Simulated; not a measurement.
The cost of calculations on CH4OSeSi

CH4OSeSi (SMILES C1O[SiH2][Se]1) has 8 atoms, and is taken here as neutral and with spin multiplicity 1. A run at the CCSD(T)/def2-TZVPP level (208 basis functions) needed 85 s, on 4 threads of an Arm Neoverse V1. Every run below took under five minutes.

Neighbour distances include: Si–Se 2.26 Å, C–Se 2.01 Å, Si–O 1.66 Å, C–O 1.41 Å. Single points, run with an electronic-structure code. Each run used 4 threads of an Arm Neoverse V1.

Method     Basis                       Energy (hartree)  Correlation energy (hartree)  HOMO–LUMO gap (eV)  Dipole (D)  Wall time  Notes
PBE-D4     def2-TZVPP (208 functions)  −2806.23591       –                             4.05                0.29        2.1 s      also forces
r²SCAN-D4  def2-TZVPP (208 functions)  −2806.77674       –                             4.54                0.36        4.2 s      also forces
PBE0-D4    def2-TZVPP (208 functions)  −2806.34550       –                             6.09                –           2.6 s
ωB97M-V    def2-TZVPP (208 functions)  −2806.67577       –                             10.07               0.21        9.5 s      also forces
ωB97X-V    def2-TZVPP (208 functions)  −2806.57024       –                             10.46               –           6.5 s
B2PLYP     def2-TZVPP (208 functions)  −2806.28925       –                             –                   –           4.6 s      16 frozen orbitals
MP2        def2-QZVPP (393 functions)  −2805.12471       −1.13264                      –                   –           17 s       16 frozen orbitals
CCSD(T)    def2-TZVPP (208 functions)  −2804.77877       −0.84848                      –                   –           85 s       16 frozen orbitals

With matching settings and hardware, r²SCAN-D4/def2-TZVPP took about 2.0 times as long as PBE-D4/def2-TZVPP, and ωB97M-V/def2-TZVPP about 4.5 times. No ratio to PBE-D4/def2-TZVPP is drawn for the other higher levels, since the runs differ in settings.

The CCSD(T)/def2-TZVPP run was launched with:
    dft run in.yaml --threads 4 --pin off --events-out ev --progress --plain --max-ram 10444MiB

Times are wall-clock times, each measured once on a host shared with other jobs, which makes it rough. The program was a development build of December 2026, and later builds may differ in speed. Unless noted, its times include a search for a lower state from other starts. Results belong to these settings; their convergence is not shown here.
